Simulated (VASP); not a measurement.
# Timings for MoC: PBE, r²SCAN and more

The system is a crystal of composition MoC. A run at the r²SCAN level (2 atoms, 12×12×12 k mesh) needed 96 s in VASP, with 1 MPI rank on an Intel Xeon Platinum 8488C (Sapphire Rapids). Every run below took under five minutes.

Cell: 2 atoms, space group F-43m, edges of 3.312 Å, angles of 60°, 12.85 Å³ per atom. Single points, run with VASP 6.6.1. Settings: plane waves to 520 eV with PAW (C, Mo_sv); a 12×12×12 k mesh; no spin polarisation. Hardware for each run: 1 MPI rank on an Intel Xeon Platinum 8488C (Sapphire Rapids).
- PBE: 28 s; no gap, pressure 0.3 GPa
- PBEsol: 32 s; no gap, pressure −5.8 GPa
- r²SCAN: 96 s; no gap, pressure −1.4 GPa

No ratio to PBE is drawn for r²SCAN, because of possibly different loads on the hosts. The time of r²SCAN includes a first step with PBE, which took 23 s. A busy host probably lengthened the runs of PBE and r²SCAN.

Each step of the r²SCAN run was launched with `mpirun -np 1 vasp_std > vasp.out`.

Times are wall-clock times, each measured once on a shared host, where other jobs can slow it. The results hold for the settings shown, and need not be converged.
